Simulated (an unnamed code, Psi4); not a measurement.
# What B2PLYP cost for C2H6N

C2H6N (SMILES C[CH]N) has 9 atoms, and is taken here as neutral and with spin multiplicity 4, which need not be its ground state. A run at the B2PLYP/def2-SVPD level (108 basis functions) took 37 s in Psi4, on 1 thread of an AMD EPYC 9R45 (Zen 5).

Neighbour distances: C–N 1.39 Å, C–C 1.49 Å, N–H 1.01 to 1.02 Å, C–H 1.09 to 1.11 Å. Single point, run with the unnamed code. Settings: def2-TZVPD (165 functions); unrestricted; PBE0. Result: energy −134.15291 hartree.

Another geometry was used too. Neighbour distances: C–N 1.40 Å, C–C 1.48 Å, N–H 1.01 Å, C–H 1.08 to 1.10 Å. Single point, run with Psi4 1.11. Settings: def2-SVPD (108 functions); unrestricted; density fitting for correlation. B2PLYP (3 frozen orbitals) took 37 s on 1 thread of an AMD EPYC 9R45 (Zen 5). Result: energy −134.00477 hartree.

The B2PLYP/def2-SVPD run was launched with `psi4 -i c2h6n.in -o c2h6n.out -n 1`.

Each time is the wall time of a single run on a shared host, where other jobs can slow it. The unnamed code was a development build of December 2026. Results belong to these settings; their convergence is not shown here.
